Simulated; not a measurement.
# Timings for AgF: PBE, CCSD(T) and more

AgF (SMILES [Ag+].[F-]) has 2 atoms, and is taken here as neutral and with spin multiplicity 1. A run at the CCSD(T)/def2-TZVPPD level (96 basis functions) finished in 2.6 s, on 2 threads of an AMD EPYC 9R45 (Zen 5). Every run below took under ten seconds.

No bond of normal length joins Ag and F, which come within 2.98 Å. Single points, run with an electronic-structure code. Settings: def2-TZVPPD (96 functions); core potential. Hardware for each run: 2 threads of an AMD EPYC 9R45 (Zen 5).

| Method | Energy (hartree) | Correlation energy (hartree) | HOMO–LUMO gap (eV) | Wall time | Notes |
| --- | --- | --- | --- | --- | --- |
| PBE-D4 | −246.72553 | – | – | 1.2 s |  |
| r²SCAN-D4 | −246.80177 | – | – | 2.0 s |  |
| B3LYP-D4 | −246.85597 | – | – | 0.50 s |  |
| PBE0-D4 | −246.69376 | – | 2.44 | 0.45 s |  |
| ωB97M-V | −246.70480 | – | – | 1.2 s |  |
| CCSD(T) | −246.43767 | −0.90980 | – | 2.6 s | 1 frozen orbital |

On like hardware and at like settings, r²SCAN-D4 took about 1.7 times as long as PBE-D4, ωB97M-V about as long and CCSD(T) about 2.1 times. No ratio to PBE-D4 is drawn for B3LYP-D4 or PBE0-D4, because of a very short run.

The CCSD(T) run was launched with `dft run in.yaml --threads 2 --pin off --events-out ev --progress --plain --max-ram 5222MiB`.

Times are wall-clock times, each measured once on a shared host, where other jobs can slow it. The program was a development build of December 2026, and later builds may differ in speed. Unless noted, its times include a search for a lower state from other starts. Results belong to these settings; their convergence is not shown here.
